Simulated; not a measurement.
# The cost of calculations on ZnSiH3OCl

ZnSiH3OCl has 7 atoms, and is taken here as neutral and with spin multiplicity 1. A run at the r²SCAN-D4/def2-SVP level (96 basis functions) finished in 1.1 s, on 2 threads of an Intel Xeon 6975P-C (Granite Rapids). Every run below took under ten seconds.

Neighbour distances: Zn–Cl 2.54 Å, Zn–O 1.62 Å, Si–Cl 2.05 Å, Si–H 1.46 Å. Single points, run with an electronic-structure code. Hardware for each run: 2 threads of an Intel Xeon 6975P-C (Granite Rapids).
- r²SCAN-D4 (def2-SVP, 96 functions; no search from other starts): 1.1 s; energy −2605.36194 hartree, HOMO–LUMO gap 1.23 eV
- HF (STO-3G, 44 functions): 0.70 s; energy −2573.09230 hartree

No cost ratio is given, since the runs differ in settings.

The r²SCAN-D4/def2-SVP run was launched with `dft run input.yaml --threads 2 --pin off --max-ram 5220MiB --events-out events.jsonl --progress --plain --runs-dir runs`.

Each time is the wall time of a single run on a host shared with other jobs, which makes it rough. The times of the program are those of a development build of December 2026. Unless noted, its times include a search for a lower state from other starts. The results hold for the settings shown, and need not be converged.
